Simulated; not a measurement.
# What HF and r²SCAN cost for C5H6OS2

C5H6OS2 (SMILES COc1cscc1S) has 14 atoms, and is taken here as neutral and with spin multiplicity 1. A run at the r²SCAN-D4/def2-SVP level (150 basis functions) needed 2.4 s, on 4 threads of an Arm Neoverse V1. Every run below took under ten seconds.

Neighbour distances include: C–S 1.72 to 1.76 Å, C–O 1.35 to 1.41 Å, C–C 1.36 to 1.43 Å, S–H 1.33 Å. Single points, run with an electronic-structure code. Each one ran with 4 threads of an Arm Neoverse V1.

| Method | Basis | Energy (hartree) | Wall time | Notes |
| --- | --- | --- | --- | --- |
| r²SCAN-D4 | def2-SVP (150 functions) | −1065.07130 | 2.4 s | no search from other starts |
| HF | STO-3G (54 functions) | −1050.68756 | 0.26 s |  |

No ratio is drawn from the two times, since the runs differ in settings.

The r²SCAN-D4/def2-SVP run was launched with `dft run input.yaml --threads 4 --pin off --max-ram 7830MiB --events-out events.jsonl --progress --plain --runs-dir runs`.

Each time is the wall time of a single run on a shared host, where other jobs can slow it. The times of the program are those of a development build of December 2026. Unless noted, its times include a search for a lower state from other starts. Results belong to these settings; their convergence is not shown here.
